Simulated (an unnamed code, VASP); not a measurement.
Ru5Al at 2 levels of theory: results, times and hardware

The system is a crystal of composition Ru5Al. A run at the r²SCAN level (6 atoms, 12×12×8 k mesh) finished in 27 s in the unnamed code, on 1 thread of an Intel Xeon 6975P-C (Granite Rapids).

Starting cell: 6 atoms, space group P-62m, edges of 4.377, 4.377 and 4.698 Å, angles of 90°, 90° and 120°, 12.99 Å³ per atom. Relaxation of cell and atoms, computed with VASP 6.6.1. Settings: plane waves to 500 eV with PAW (Al, Ru_pv); a 4×4×4 k mesh; no spin polarisation; PBE. Result: relaxed volume 13.87 Å³/atom, no gap.

Another cell: 6 atoms, space group P-62m, edges of 4.701, 4.701 and 4.352 Å, angles of 90°, 90° and 120°, 13.88 Å³ per atom. Single point with forces and stress, computed with the unnamed code. Settings: plane waves to 500 eV with PAW; a 12×12×8 k mesh; no spin polarisation. r²SCAN took 27 s on 1 thread of an Intel Xeon 6975P-C (Granite Rapids). Result: no gap, pressure −5.5 GPa, largest force 0.035 eV/Å.

The r²SCAN run was launched with:
    dft run input.yaml --threads 1 --pin off --max-ram 2560MiB --backend cpu --events-out ev --progress --plain --runs-dir out

Times are wall-clock times, each measured once on a host shared with other jobs, which makes it rough. The unnamed code was a development build of December 2026, and later builds may differ in speed. Results belong to these settings; their convergence is not shown here.
